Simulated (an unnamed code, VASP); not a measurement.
# How long does HSE06 take for GeSi127?

The system is a supercell of composition GeSi127. A run at the HSE06 level (128 atoms, 1×1×1 shifted k mesh) needed 58 s in the unnamed code, on one NVIDIA GB200 GPU and 8 threads of an Arm Neoverse V2.

Cell: 128 atoms, edges of 15.366 Å, angles of 60°, 20.04 Å³ per atom. Single point with forces, populations and analysis of states, run with the unnamed code. Settings: plane waves to 420 eV with PAW; a 1×1×1 shifted k mesh; no spin polarisation; symmetry off. HSE06 took 58 s on one NVIDIA GB200 GPU and 8 threads of an Arm Neoverse V2. Result: gap 1.42 eV, largest force 0.029 eV/Å.

The cell is the same as above. Single point with forces and stress, computed with VASP 6.6.1. Settings: plane waves to 410 eV with PAW (Ge_d, Si); a 1×1×1 shifted k mesh; no spin polarisation; symmetry off; PBEsol, with 1 MPI rank on an AMD EPYC 9R45 (Zen 5). Result: gap 0.68 eV, pressure 0.5 GPa, largest force 0.028 eV/Å.

A busy host probably lengthened the run of PBEsol.

The HSE06 run was launched with `dft run in.yaml --threads 8 --pin off --max-ram 118750MiB --runs-dir r --events-out ev --progress --plain --backend cuda --devices 0, --max-vram 170GiB`.

Each time is the wall time of a single run on a host shared with other jobs, which makes it rough. Other jobs may have used the GPU too. The unnamed code was a development build of December 2026, and later builds may differ in speed. Gaps lie between the cell's highest filled and lowest empty level on the k mesh. The results hold for the settings shown, and need not be converged.
